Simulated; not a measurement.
# What r²SCAN and CCSD(T) cost for C4H7BBrCl

C4H7BBrCl (SMILES C=C(CC)B(Cl)Br) has 14 atoms, and is taken here as neutral and with spin multiplicity 1. A run at the CCSD(T)/def2-SVP level (155 basis functions) finished in 60 s, on 4 threads of an Arm Neoverse V1. Every run below took under five minutes.

Neighbour distances include: B–Br 1.93 Å, B–Cl 1.76 Å, C–C 1.35 to 1.53 Å, B–C 1.55 Å. Single points, computed with an electronic-structure code. Hardware for each run: 4 threads of an Arm Neoverse V1.

| Method | Basis | Energy (hartree) | Correlation energy (hartree) | HOMO–LUMO gap (eV) | Dipole (D) | Wall time | Notes |
| --- | --- | --- | --- | --- | --- | --- | --- |
| PBE0 | def2-SVPD (224 functions) | −3214.67097 | – | 5.75 | 2.05 | 8.7 s | also forces |
| MP2 | def2-TZVPP (343 functions) | −3213.52773 | −1.23460 | – | – | 17 s | 19 frozen orbitals |
| CCSD(T) | def2-SVP (155 functions) | −3212.72428 | −1.09453 | – | – | 60 s | 19 frozen orbitals |

No ratio to PBE0/def2-SVPD is drawn for MP2/def2-TZVPP or CCSD(T)/def2-SVP, since the runs differ in settings.

Another geometry was used too. Neighbour distances include: B–Br 1.89 Å, B–Cl 1.72 Å, C–C 1.34 to 1.53 Å, B–C 1.56 Å. Single point, run with an electronic-structure code. Settings: def2-SVP (155 functions); no search from other starts. r²SCAN-D4 took 2.7 s on 4 threads of an Arm Neoverse V1. Result: energy −3215.17734 hartree.

The CCSD(T)/def2-SVP run was launched with `dft run input.yaml --threads 4 --pin off --max-ram 7830MiB --events-out events.jsonl --progress --plain --runs-dir runs`.

Times are wall-clock times, each measured once on a host shared with other jobs, which makes it rough. The program was a development build of December 2026, and later builds may differ in speed. Unless noted, its times include a search for a lower state from other starts. The results hold for the settings shown, and need not be converged.
